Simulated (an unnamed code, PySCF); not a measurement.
# Timings for C5H8FNO: OLYP, PBE0 and more

C5H8FNO (SMILES CC(=O)NC(C)=CF) has 16 atoms, and is taken here as neutral and with spin multiplicity 1. A TDDFT calculation at the PBE0/def2-SVPD level (230 basis functions) needed 38 s in PySCF, on 1 thread of an Arm Neoverse V1.

Neighbour distances include: C–F 1.36 Å, C–O 1.21 Å, C–N 1.37 to 1.39 Å, C–C 1.33 to 1.51 Å. TDDFT calculations with polarisability, run with PySCF 2.14.0 (with in-house routines). Settings: density fitting. Each run used 1 thread of an Arm Neoverse V1.
- OLYP (6-31G, 88 functions; 1 singlet; continuum solvent, tetrahydrofuran): 8.3 s; lowest singlet excitation 5.15 eV, HOMO–LUMO gap 4.26 eV
- PBE0 (def2-SVPD, 230 functions; 6 singlets and 2 triplets): 38 s; lowest singlet excitation 5.41 eV, HOMO–LUMO gap 6.33 eV

No cost ratio is given, since the runs differ in settings.

Another geometry was used too. Neighbour distances include: C–F 1.34 Å, C–O 1.20 Å, C–N 1.37 to 1.40 Å, C–C 1.33 to 1.51 Å. Single point, computed with the unnamed code. Settings: def2-SVP (152 functions); no search from other starts. r²SCAN-D4 result: energy −424.61227 hartree.

The r²SCAN-D4/def2-SVP run was launched with `dft run input.yaml --threads 4 --pin off --max-ram 7830MiB --events-out events.jsonl --progress --plain --runs-dir runs`.

Times are wall-clock times, each measured once on a host shared with other jobs, which makes it rough. The unnamed code was a development build of December 2026. Results belong to these settings; their convergence is not shown here.
